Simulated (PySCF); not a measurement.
# Timings for C3H9O: M06-L and ωB97X

C3H9O (SMILES CCC[OH2+]) has 13 atoms, and is taken here with a charge of +1 and with spin multiplicity 1. A run at the ωB97X-D3(BJ)/def2-TZVP level (178 basis functions) finished in 5.5 s in PySCF, on 1 thread of an Arm Neoverse V2. Every run below took under a minute.

Neighbour distances: C–O 1.52 Å, C–C 1.50 to 1.53 Å, O–H 0.98 Å, C–H 1.10 Å. Single points, computed with PySCF 2.14.0 (with in-house routines). Settings: density fitting. Each one ran with 1 thread of an Arm Neoverse V2.
- M06-L (aug-pcseg-1, 173 functions): 18 s; energy −194.59737 hartree, HOMO–LUMO gap 6.61 eV
- ωB97X-D3(BJ) (def2-TZVP, 178 functions): 5.5 s; energy −194.82620 hartree, HOMO–LUMO gap 13.15 eV

No cost ratio is given, since the runs differ in settings.

Each time is the wall time of a single run on a shared host, where other jobs can slow it. The results hold for the settings shown, and need not be converged.
